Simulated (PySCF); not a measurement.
# What B97-2 and PBE0 cost for C5H11N

C5H11N (SMILES C=CCN(C)C) has 17 atoms, and is taken here as neutral and with spin multiplicity 1. An NMR calculation at the PBE0/pcSseg-1 level (157 basis functions) needed 22 s in PySCF, on 1 thread of an AMD EPYC 7B13 (Zen 3). Every run below took under a minute.

Neighbour distances: C–N 1.45 to 1.46 Å, C–C 1.32 to 1.50 Å, C–H 1.08 to 1.11 Å. NMR calculations with field gradients, run with PySCF 2.14.0 (with in-house routines). Settings: pcSseg-1 (157 functions); density fitting. Each one ran with 1 thread of an AMD EPYC 7B13 (Zen 3).
- B97-2: 16 s; mean C shielding 101.1 ppm, mean H shielding 28.56 ppm, HOMO–LUMO gap 6.28 eV
- PBE0 (also fields on a grid): 22 s; mean C shielding 100.1 ppm, mean H shielding 28.44 ppm, HOMO–LUMO gap 6.58 eV

No cost ratio is given, since the runs differ in settings.

Each time is the wall time of a single run on a shared host, where other jobs can slow it. The results hold for the settings shown, and need not be converged.
